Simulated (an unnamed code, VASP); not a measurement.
# Ir6Sn5Si2: PBEsol and r²SCAN

The system is a crystal of composition Ir6Sn5Si2. A relaxation of cell and atoms at the r²SCAN level (13 atoms, 6×6×6 k mesh) took 7.5 min in the unnamed code, on 2 threads of an Intel Xeon Platinum 8488C (Sapphire Rapids), building on an earlier run.

Starting cell: 13 atoms, space group P-62m, edges of 6.711, 6.711 and 5.694 Å, angles of 90°, 90° and 120°, 17.08 Å³ per atom. Relaxation of cell and atoms, run with the unnamed code. Further output: DOS, populations and fields on a grid. Settings: plane waves to 500 eV with PAW; a 6×6×6 k mesh; no spin polarisation; started from an earlier run. r²SCAN took 7.5 min on 2 threads of an Intel Xeon Platinum 8488C (Sapphire Rapids). Result: relaxed volume 18.01 Å³/atom, no gap.

Another cell: 13 atoms, space group P-62m, edges of 6.737, 6.737 and 5.717 Å, angles of 90°, 90° and 120°, 17.28 Å³ per atom. Single point with forces, stress and fields on a grid, run with VASP 6.6.1. Settings: plane waves to 500 eV with PAW (Ir, Si, Sn_d); a 5×5×5 k mesh; no spin polarisation; PBEsol. Result: no gap, pressure 14.6 GPa, largest force 3.726 eV/Å.

The forces show that the atoms are well away from equilibrium.

The r²SCAN run was launched with `dft run input.yaml --threads 2 --pin off --max-ram 3584MiB --backend cpu --events-out ev --progress --plain --runs-dir out`.

Times are wall-clock times, each measured once on a shared host, where other jobs can slow it. The times of the unnamed code are those of a development build of December 2026. Results belong to these settings; their convergence is not shown here.
